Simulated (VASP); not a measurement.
# The cost of calculations on Ca7AgF16

The system is a supercell of composition Ca7AgF16. A run at the r²SCAN level (24 atoms, 3×3×3 k mesh) needed 9.9 min in VASP, with 4 MPI ranks on an Intel Xeon Platinum 8559C (Emerald Rapids).

Cell: 24 atoms, edges of 7.724 Å, angles of 60°, 13.58 Å³ per atom. Single points with forces, stress and populations, run with VASP 6.6.1. Settings: a 3×3×3 k mesh; spin-polarised.
- PBE (plane waves to 520 eV with PAW (Ag, Ca_sv, F); also fields on a grid): 12 min with 1 MPI rank on an AMD EPYC (Zen 5); no gap, pressure 2.5 GPa, largest force 0.039 eV/Å, net moment 1.00 μB
- r²SCAN (plane waves to 580 eV with PAW (Ag, Ca_sv, F); also field gradients): 9.9 min with 4 MPI ranks on an Intel Xeon Platinum 8559C (Emerald Rapids); no gap, pressure −0.8 GPa, largest force 0.121 eV/Å, net moment 1.00 μB

No ratio is drawn from the two times, since the runs differ in hardware and settings. The time of r²SCAN includes a first step with PBE, which took 3.6 min.

Each step of the r²SCAN run was launched with `mpirun -np 4 vasp_std > vasp.out`.

Each time is the wall time of a single run on a shared host, where other jobs can slow it. The results hold for the settings shown, and need not be converged.
